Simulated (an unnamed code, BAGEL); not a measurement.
# How long does B3LYP take for C3H4ClF?

C3H4ClF (SMILES FC=CCCl) has 9 atoms, and is taken here as neutral and with spin multiplicity 1. A run at the B3LYP/cc-pVDZ level (94 basis functions) finished in 23 s in BAGEL, on 1 thread of an Intel Xeon at 2.5 GHz (Skylake/Cascade Lake). Every run below took under a minute.

Neighbour distances: C–Cl 1.80 Å, C–F 1.34 Å, C–C 1.32 to 1.48 Å, C–H 1.08 to 1.09 Å. Single points, run with BAGEL 1.2.2. Settings: cc-pVDZ (94 functions); density fitting with qzvpp-jkfit. Hardware for each run: 1 thread of an Intel Xeon at 2.5 GHz (Skylake/Cascade Lake).
- HF: 4.2 s; energy −674.85593 hartree, HOMO–LUMO gap 14.25 eV, dipole 2.18 D
- B3LYP: 23 s; energy −676.76443 hartree, HOMO–LUMO gap 6.90 eV, dipole 1.84 D
- PBE0: 26 s; energy −676.36504 hartree, HOMO–LUMO gap 7.38 eV, dipole 1.89 D

With matching settings and hardware, PBE0 took about 6.1 times as long as HF.

Another geometry was used too. Neighbour distances: C–Cl 1.80 Å, C–F 1.34 Å, C–C 1.32 to 1.49 Å, C–H 1.08 to 1.09 Å. Single point, computed with the unnamed code. Settings: def2-SVP (94 functions); no search from other starts. r²SCAN-D4 took 1.5 s on 2 threads of an Arm Neoverse V2. Result: energy −676.28422 hartree.

The B3LYP/cc-pVDZ run was launched with `BAGEL_NUM_THREADS=1 BAGEL input.json > input.out`.

Times are wall-clock times, each measured once on a shared host, where other jobs can slow it. The times of the unnamed code are those of a development build of December 2026. The results hold for the settings shown, and need not be converged.
